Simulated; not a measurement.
# TiSi5 at 3 levels of theory: results, times and hardware

TiSi5 has 6 atoms, and is taken here with a charge of +1 and with spin multiplicity 2. A run at the PBE0-D4/def2-TZVP level (230 basis functions) needed 24 s, on 4 threads of an Arm Neoverse V1.

Neighbour distances: Ti–Si 2.39 to 2.53 Å, Si–Si 2.38 to 2.47 Å. Single points, computed with an electronic-structure code. Settings: def2-TZVP (230 functions); unrestricted; no search from other starts. Each one ran with 4 threads of an Arm Neoverse V1.
- PBE-D4 (started from an earlier run): 9.0 s; energy −2295.77753 hartree
- r²SCAN-D4 (started from an earlier run): 27 s; energy −2296.52718 hartree
- PBE0-D4: 24 s; energy −2295.87907 hartree

No ratio to PBE-D4 is drawn for r²SCAN-D4 or PBE0-D4, because of different settings or a start from an earlier run.

The PBE0-D4 run was launched with `dft run in.yaml --threads 4 --pin off --events-out ev --progress --plain --max-ram 4787MiB`.

Each time is the wall time of a single run on a host shared with other jobs, which makes it rough. The program was a development build of December 2026, and later builds may differ in speed. The results hold for the settings shown, and need not be converged.
